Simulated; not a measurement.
CH2ISi: results and run times by method

CH2ISi has 5 atoms, and is taken here with a charge of +1 and with spin multiplicity 1. A run at the CCSD(T)/def2-TZVPP level (151 basis functions) finished in 35 s, on 2 threads of an Arm Neoverse V1. Every run below took under a minute.

Neighbour distances: C–I 1.96 Å, Si–C 1.66 Å, I–H 1.65 Å, Si–H 1.49 Å. Single points, computed with an electronic-structure code. Settings: def2-TZVPP (151 functions); core potential. Hardware for each run: 2 threads of an Arm Neoverse V1.

Method     Energy (hartree)  Correlation energy (hartree)  HOMO–LUMO gap (eV)  Wall time  Notes
PBE-D4     −625.86190        –                             –                   1.5 s
r²SCAN-D4  −626.12493        –                             –                   3.4 s
B3LYP-D4   −626.18088        –                             –                   2.2 s
PBE0-D4    −625.89979        –                             4.06                2.2 s
ωB97M-V    −625.99422        –                             –                   7.5 s
CCSD(T)    −624.96040        −0.79401                      –                   35 s       10 frozen orbitals

With matching settings and hardware, r²SCAN-D4 took about 2.3 times as long as PBE-D4, ωB97M-V about 5.0 times and CCSD(T) about 23 times.

The CCSD(T) run was launched with:
    dft run in.yaml --threads 2 --pin off --events-out ev --progress --plain --max-ram 4352MiB

Each time is the wall time of a single run on a shared host, where other jobs can slow it. The program was a development build of December 2026, and later builds may differ in speed. Unless noted, its times include a search for a lower state from other starts. Results belong to these settings; their convergence is not shown here.
